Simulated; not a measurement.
# What PBE and CCSD(T) cost for Si7H3

Si7H3 has 10 atoms, and is taken here as neutral and with spin multiplicity 2. A run at the CCSD(T)/def2-SVP level (141 basis functions) needed 51 s, on 4 threads of an Arm Neoverse V1, building on an earlier run. Every run below took under a minute.

Neighbour distances: Si–Si 2.24 to 2.56 Å, Si–H 1.50 to 1.52 Å. Single points, computed with an electronic-structure code. Settings: unrestricted; no search from other starts; started from an earlier run. Each run used 4 threads of an Arm Neoverse V1.
- BLYP-D4 (def2-TZVP, 277 functions): 13 s; energy −2028.23308 hartree
- PBE-D4 (def2-TZVP, 277 functions; also forces): 13 s; energy −2027.21993 hartree, dipole 1.06 D
- r²SCAN-D4 (def2-TZVP, 277 functions): 34 s; energy −2028.03030 hartree
- CAM-B3LYP-D4 (def2-TZVP, 277 functions): 39 s; energy −2028.19680 hartree
- PBE0-D4 (def2-TZVP, 277 functions): 42 s; energy −2027.38033 hartree
- CCSD(T) (def2-SVP, 141 functions; 35 frozen orbitals): 51 s; energy −2024.19196 hartree, correlation energy −0.74280 hartree

No ratio to PBE-D4/def2-TZVP is drawn for the higher levels, since the runs differ in settings. ⟨S²⟩ of the unrestricted determinant reaches 1.30, against 0.75 for a pure spin state. The T1 diagnostic reaches 0.050, so coupled cluster is less dependable here than usual.

The CCSD(T)/def2-SVP run was launched with `dft run in.yaml --threads 4 --pin off --events-out ev --progress --plain --max-ram 4787MiB`.

Times are wall-clock times, each measured once on a host shared with other jobs, which makes it rough. The program was a development build of December 2026, and later builds may differ in speed. The results hold for the settings shown, and need not be converged.
